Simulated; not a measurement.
# PbBi2Te2S2: results and run times by method

The system is a crystal of composition PbBi2Te2S2. A relaxation of cell and atoms at the r²SCAN level (7 atoms, 12×12×12 k mesh) needed 7.3 min, on 2 threads of an Intel Xeon Platinum 8488C (Sapphire Rapids). Every run below took under ten minutes.

Starting cell: 7 atoms, space group R-3m, edges of 13.695 Å, angles of 17.9°, 30.39 Å³ per atom. Relaxations of cell and atoms, run with an electronic-structure code. Settings: a 12×12×12 k mesh; no spin polarisation.

| Method | Basis | Relaxed volume (Å³/atom) | Gap (eV) | Wall time | Hardware |
| --- | --- | --- | --- | --- | --- |
| PBE | PAW, 420 eV | 32.08 | 0.66 | 3.6 min | 4 threads, Arm Neoverse V2 |
| r²SCAN | PAW, 500 eV | 31.40 | 0.83 | 7.3 min | 2 threads, Intel Xeon Platinum 8488C (Sapphire Rapids) |

No ratio is drawn from the two times, since the runs differ in hardware and settings.

The r²SCAN run was launched with `dft run input.yaml --threads 2 --pin off --max-ram 5120MiB --backend cpu --events-out ev --progress --plain --runs-dir out`.

Times are wall-clock times, each measured once on a shared host, where other jobs can slow it. The program was a development build of December 2026, and later builds may differ in speed. Gaps are read on the k mesh, which can miss the band edges. The results hold for the settings shown, and need not be converged.
